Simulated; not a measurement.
# How long does r²SCAN take for Si3H2Cl?

Si3H2Cl (SMILES [Si]=[Si]([SiH2])Cl) has 6 atoms, and is taken here as neutral and with spin multiplicity 2. A run at the r²SCAN-D4/def2-SVP level (82 basis functions) needed 14 s, on 1 thread of an Intel Xeon at 2.5 GHz (Skylake/Cascade Lake).

Neighbour distances: Si–Cl 2.27 Å, Si–Si 2.21 to 2.23 Å, Si–H 1.47 to 1.48 Å. Single points, computed with an electronic-structure code. Settings: unrestricted. Hardware for each run: 1 thread of an Intel Xeon at 2.5 GHz (Skylake/Cascade Lake).

| Method | Basis | Energy (hartree) | Wall time | Notes |
| --- | --- | --- | --- | --- |
| r²SCAN-D4 | def2-SVP (82 functions) | −1329.26034 | 14 s | no search from other starts |
| HF | STO-3G (38 functions) | −1312.43836 | 13 s |  |

No ratio is drawn from the two times, since the runs differ in settings. ⟨S²⟩ of the unrestricted determinant reaches 1.39, against 0.75 for a pure spin state. A busy host probably lengthened the run of HF/STO-3G.

The r²SCAN-D4/def2-SVP run was launched with `dft run input.yaml --threads 1 --pin off --max-ram 2610MiB --events-out events.jsonl --progress --plain --runs-dir runs`.

Each time is the wall time of a single run on a shared host, where other jobs can slow it. The times of the program are those of a development build of December 2026. Unless noted, its times include a search for a lower state from other starts. Results belong to these settings; their convergence is not shown here.
